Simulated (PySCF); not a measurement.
# C2H5AgO: results and run times by method

C2H5AgO has 9 atoms, and is taken here as neutral and with spin multiplicity 1. A run at the PBE0-D3(BJ)/ma-def2-TZVP level (179 basis functions) finished in 9.1 s in PySCF, on 1 thread of an Arm Neoverse V1. Every run below took under a minute.

Neighbour distances: Ag–O 2.03 Å, C–O 1.39 Å, C–C 1.52 Å, C–H 1.10 to 1.11 Å. Single points, computed with PySCF 2.14.0 (with in-house routines). Settings: ma-def2-TZVP (179 functions); density fitting; core potential. Each one ran with 1 thread of an Arm Neoverse V1.
- OPBE: 20 s; energy −301.68405 hartree, HOMO–LUMO gap 1.36 eV, dipole 3.80 D
- PBE-D3(BJ): 20 s; energy −301.29246 hartree, HOMO–LUMO gap 1.25 eV, dipole 3.25 D
- r²SCAN-D3(BJ): 32 s; energy −301.42399 hartree, HOMO–LUMO gap 1.63 eV, dipole 3.72 D
- HF: 3.3 s; energy −299.64572 hartree, HOMO–LUMO gap 8.66 eV, dipole 6.50 D
- PBE0-D3(BJ): 9.1 s; energy −301.27920 hartree, HOMO–LUMO gap 3.29 eV, dipole 4.42 D

On like hardware and at like settings, PBE0-D3(BJ) took about 0.45 times as long as PBE-D3(BJ). A ratio under one can come from fewer iterations or a quieter host. No ratio to PBE-D3(BJ) is drawn for r²SCAN-D3(BJ), since the runs differ in settings.

Each time is the wall time of a single run on a host shared with other jobs, which makes it rough. Results belong to these settings; their convergence is not shown here.
